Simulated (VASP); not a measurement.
# AlPO4 at 2 levels of theory: results, times and hardware

The system is a crystal of composition AlPO4. A run at the r²SCAN level (12 atoms, 6×6×3 k mesh) finished in 6.9 min in VASP, with 1 MPI rank on an AMD EPYC 7R13 (Zen 3). Every run below took under ten minutes.

Cell: 12 atoms, space group P6_3mc, edges of 5.098, 5.098 and 8.344 Å, angles of 90°, 90° and 120°, 15.65 Å³ per atom. Single points with forces and stress, computed with VASP 6.6.1. Settings: a 6×6×3 k mesh; no spin polarisation.

| Method | Basis | Gap (eV) | Pressure (GPa) | Largest force (eV/Å) | Wall time | Hardware | Notes |
| --- | --- | --- | --- | --- | --- | --- | --- |
| PBE | PAW (Al, O, P), 520 eV | 5.67 | 21.1 | 0.259 | 2.0 min | 1 MPI rank, AMD EPYC 9R45 (Zen 5) | also fields on a grid |
| r²SCAN | PAW (Al, O, P), 580 eV | 6.20 | 17.0 | 0.696 | 6.9 min | 1 MPI rank, AMD EPYC 7R13 (Zen 3) | also field gradients |

No cost ratio is given, since the runs differ in hardware and settings. The time of r²SCAN includes a first step with PBE, which took 95 s.

Each step of the r²SCAN run was launched with `mpirun -np 1 vasp_std > vasp.out`.

Times are wall-clock times, each measured once on a shared host, where other jobs can slow it. Gaps are read on the k mesh, which can miss the band edges. Results belong to these settings; their convergence is not shown here.
